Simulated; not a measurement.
How long does CCSD(T) take for GaSiH4SeCl?

GaSiH4SeCl has 8 atoms, and is taken here with a charge of +1 and with spin multiplicity 2. A run at the CCSD(T)/def2-TZVPP level (236 basis functions) took 34 s, on one NVIDIA H100 GPU and 2 threads of an AMD EPYC 7R13 (Zen 3). Every run below took under a minute.

Neighbour distances include: Ga–Se 2.31 Å, Si–Se 2.29 Å, Ga–Cl 2.14 Å, Ga–H 1.55 Å. Single points, computed with an electronic-structure code. Settings: unrestricted.

Method     Basis                       Energy (hartree)  Correlation energy (hartree)  Wall time  Hardware                                            Notes
PBE-D4     def2-TZVPP (236 functions)  −5077.31033       –                             26 s       2 threads, AMD EPYC 7R13 (Zen 3)
r²SCAN-D4  def2-TZVPP (236 functions)  −5078.22063       –                             35 s       2 threads, AMD EPYC 7R13 (Zen 3)
B3LYP-D4   def2-TZVPP (236 functions)  −5078.43191       –                             31 s       2 threads, AMD EPYC 7R13 (Zen 3)
PBE0-D4    def2-TZVPP (236 functions)  −5077.49004       –                             32 s       2 threads, AMD EPYC 7R13 (Zen 3)
ωB97M-V    def2-TZVPP (236 functions)  −5078.00094       –                             47 s       2 threads, AMD EPYC 7R13 (Zen 3)
B2PLYP     def2-TZVPP (236 functions)  −5077.29569       –                             24 s       2 threads, AMD EPYC 7R13 (Zen 3)                    28 frozen orbitals
MP2        def2-QZVPP (438 functions)  −5075.14208       −1.34486                      25 s       1 × NVIDIA H100 + 2 threads, AMD EPYC 7R13 (Zen 3)  28 frozen orbitals
CCSD(T)    def2-TZVPP (236 functions)  −5074.53268       −0.84523                      34 s       1 × NVIDIA H100 + 2 threads, AMD EPYC 7R13 (Zen 3)  28 frozen orbitals

No ratio to PBE-D4/def2-TZVPP is drawn for the higher levels, because of different hardware or settings or searches for a lower state.

The CCSD(T)/def2-TZVPP run was launched with:
    dft run in.yaml --threads 2 --pin off --events-out ev --progress --plain --max-ram 32768MiB --backend cuda --devices 0, --max-vram 18GiB

Times are wall-clock times, each measured once on a shared host, where other jobs can slow it. Other jobs may have used the GPU too. The program was a development build of December 2026, and later builds may differ in speed. Unless noted, its times include a search for a lower state from other starts. The results hold for the settings shown, and need not be converged.
